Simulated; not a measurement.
# Si20AsH28 at 6 levels of theory: results, times and hardware

Si20AsH28 has 49 atoms, and is taken here as neutral and with spin multiplicity 2. A run at the HSE06-D4/def2-SVP level (532 basis functions) took 9.5 s, on one NVIDIA H100 GPU and 2 threads of an AMD EPYC 7R13 (Zen 3), building on an earlier run. Every run below took under ten seconds.

Neighbour distances: Si–As 2.41 Å, Si–Si 2.35 to 2.37 Å, As–H 1.54 to 1.56 Å, Si–H 1.50 to 1.54 Å. Single points, computed with an electronic-structure code. Settings: def2-SVP (532 functions); unrestricted; no search from other starts; density fitting. Each one ran with one NVIDIA H100 GPU and 2 threads of an AMD EPYC 7R13 (Zen 3).

| Method | Energy (hartree) | Wall time | Notes |
| --- | --- | --- | --- |
| BLYP-D4 | −8040.70012 | 5.5 s | started from an earlier run |
| PBE-D4 | −8037.43848 | 5.5 s | started from an earlier run |
| r²SCAN-D4 | −8040.20353 | 7.5 s | started from an earlier run |
| CAM-B3LYP-D4 | −8040.85868 | 9.0 s | started from an earlier run |
| HSE06-D4 | −8037.95867 | 9.5 s | started from an earlier run |
| PBE0-D4 | −8038.09228 | 7.0 s |  |

No ratio to PBE-D4 is drawn for the higher levels, because of different settings or a start from an earlier run.

The HSE06-D4 run was launched with `dft run in.yaml --threads 2 --pin off --events-out ev --progress --plain --max-ram 20480MiB --backend cuda --devices 0, --max-vram 18GiB`.

Times are wall-clock times, each measured once on a host shared with other jobs, which makes it rough. Other jobs may have used the GPU too. The program was a development build of December 2026, and later builds may differ in speed. The results hold for the settings shown, and need not be converged.
